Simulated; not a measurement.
# CH3BFMg: results and run times by method

CH3BFMg has 7 atoms, and is taken here with a charge of +1 and with spin multiplicity 1. A run at the r²SCAN-D4/def2-SVP level (75 basis functions) took 4.2 s, on 1 thread of an AMD EPYC (Zen 3). Every run below took under ten seconds.

Neighbour distances include: Mg–C 2.40 Å, Mg–B 2.30 Å, B–F 1.28 Å, B–C 1.40 Å. Single points, run with an electronic-structure code. Each run used 1 thread of an AMD EPYC (Zen 3).

| Method | Basis | Energy (hartree) | Wall time | Notes |
| --- | --- | --- | --- | --- |
| r²SCAN-D4 | def2-SVP (75 functions) | −364.08630 | 4.2 s | no search from other starts |
| HF | STO-3G (27 functions) | −358.50405 | 0.43 s |  |

No cost ratio is given, since the runs differ in settings.

The r²SCAN-D4/def2-SVP run was launched with `dft run input.yaml --threads 1 --pin off --max-ram 2610MiB --events-out events.jsonl --progress --plain --runs-dir runs`.

Each time is the wall time of a single run on a host shared with other jobs, which makes it rough. The program was a development build of December 2026, and later builds may differ in speed. Unless noted, its times include a search for a lower state from other starts. Results belong to these settings; their convergence is not shown here.
